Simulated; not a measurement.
# What PBE and r²SCAN cost for MgFe4P4O16

The system is a periodic cell of composition MgFe4P4O16. A run at the r²SCAN level (25 atoms, 7×6×4 k mesh) took 50 min, on 2 threads of an Intel Xeon at 2.5 GHz (Skylake/Cascade Lake).

Cell: 25 atoms, space group P-1, edges of 4.886, 5.990 and 10.164 Å, angles of 90.1°, 92.2° and 90.5°, 11.89 Å³ per atom. Single points with forces, stress, populations and field gradients, computed with an electronic-structure code. Settings: a 7×6×4 k mesh; spin-polarised. Each run used 2 threads of an Intel Xeon at 2.5 GHz (Skylake/Cascade Lake).
- PBE (plane waves to 420 eV with PAW): 26 min; gap 0.02 eV, pressure −0.2 GPa, largest force 1.381 eV/Å, net moment 18.00 μB
- r²SCAN (plane waves to 500 eV with PAW; also fields on a grid): 50 min; gap 0.04 eV, pressure −6.1 GPa, net moment 18.00 μB

No cost ratio is given, since the runs differ in settings. The forces show that the atoms are well away from equilibrium.

The r²SCAN run was launched with `dft run input.yaml --threads 2 --pin off --max-ram 5120MiB --backend cpu --events-out ev --progress --plain --runs-dir out`.

Times are wall-clock times, each measured once on a shared host, where other jobs can slow it. The program was a development build of December 2026, and later builds may differ in speed. With spin, its times can include a search for a lower state. Gaps are read on the k mesh, which can miss the band edges. Some runs may not have reached the lowest state. Results belong to these settings; their convergence is not shown here.
